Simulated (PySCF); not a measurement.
# At3 at 4 levels of theory: results, times and hardware

At3 has 3 atoms, and is taken here as neutral and with spin multiplicity 2. A run at the CAM-B3LYP level (78 basis functions) took 6.5 s in PySCF, on 2 threads of an Arm Neoverse V2, building on an earlier run.

Neighbour distances: At–At 3.05 Å. Single points with forces, run with PySCF 2.14.0. Settings: At def2-SVP with ECP60 (78 functions); unrestricted; density fitting; started from an earlier run. Each one ran with 2 threads of an Arm Neoverse V2.
- BP86: 26 s; energy −787.98324 hartree
- PBE: 26 s; energy −787.55236 hartree
- M06-L: 35 s; energy −787.85969 hartree
- CAM-B3LYP: 6.5 s; energy −787.41832 hartree

No ratio to PBE is drawn for M06-L or CAM-B3LYP, because of a start from an earlier run.

The CAM-B3LYP run was launched with `OMP_NUM_THREADS=2 python run.py`.

Times are wall-clock times, each measured once on a host shared with other jobs, which makes it rough. The results hold for the settings shown, and need not be converged.
